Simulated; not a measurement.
# CH3AlLiO: results and run times by method

CH3AlLiO (SMILES [Li][Al]([CH3])[O-]) has 7 atoms, and is taken here with a charge of −1 and with spin multiplicity 1. A geometry optimisation at the PBE0-D4/def2-TZVPD level (164 basis functions) needed 69 s, on 2 threads of an Intel Xeon 6975P-C (Granite Rapids). Every run below took under five minutes.

Neighbour distances at the start: Al–O 1.60 Å, Al–C 2.21 Å, Li–Al 2.41 Å, C–H 1.10 to 1.12 Å. Geometry optimisations, run with an electronic-structure code.
- HF (def2-TZVP, 131 functions): 11 s on 2 threads of an Intel Xeon Platinum 8375C (Ice Lake); energy −363.87598 hartree
- B3LYP (6-31G, 46 functions; no search from other starts): 28 s on 1 thread of an Arm Neoverse V2; energy −365.07083 hartree
- PBE0-D4 (def2-TZVPD, 164 functions): 69 s on 2 threads of an Intel Xeon 6975P-C (Granite Rapids); energy −364.90689 hartree

No ratio to HF/def2-TZVP is drawn for B3LYP/6-31G or PBE0-D4/def2-TZVPD, since the runs differ in hardware and settings.

The PBE0-D4/def2-TZVPD run was launched with `dft run in.yaml --threads 2 --pin off --events-out ev --progress --plain --max-ram 4352MiB`.

Each time is the wall time of a single run on a host shared with other jobs, which makes it rough. The program was a development build of December 2026, and later builds may differ in speed. Unless noted, its times include a search for a lower state from other starts. The results hold for the settings shown, and need not be converged.
